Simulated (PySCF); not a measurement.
# Timings for Si3PH8Cl: PBE, B3LYP and more

Si3PH8Cl (SMILES [SiH3][Si]([SiH3])(P)Cl) has 13 atoms, and is taken here as neutral and with spin multiplicity 1. An NMR calculation at the B3LYP/pcSseg-1 level (160 basis functions) took 15 s in PySCF, on 1 thread of an Arm Neoverse V2. Every run below took under a minute.

Neighbour distances include: Si–Cl 2.09 Å, Si–P 2.27 Å, Si–Si 2.34 Å, P–H 1.43 Å. NMR calculations, computed with PySCF 2.14.0 (with in-house routines). Settings: pcSseg-1 (160 functions); density fitting.
- KT3: 19 s on 1 thread of an Arm Neoverse V2; mean H shielding 28.10 ppm, HOMO–LUMO gap 4.80 eV
- PBE: 18 s on 1 thread of an Arm Neoverse V2; mean H shielding 27.81 ppm, HOMO–LUMO gap 4.71 eV
- B3LYP: 15 s on 1 thread of an Arm Neoverse V2; mean H shielding 28.16 ppm, HOMO–LUMO gap 6.27 eV
- PBE0: 18 s on 1 thread of an Arm Neoverse V1; mean H shielding 27.94 ppm, HOMO–LUMO gap 6.58 eV

With matching settings and hardware, B3LYP took about 0.84 times as long as PBE. A ratio under one can come from fewer iterations or a quieter host. No ratio to PBE is drawn for PBE0, since the runs differ in hardware.

Each time is the wall time of a single run on a shared host, where other jobs can slow it. The results hold for the settings shown, and need not be converged.
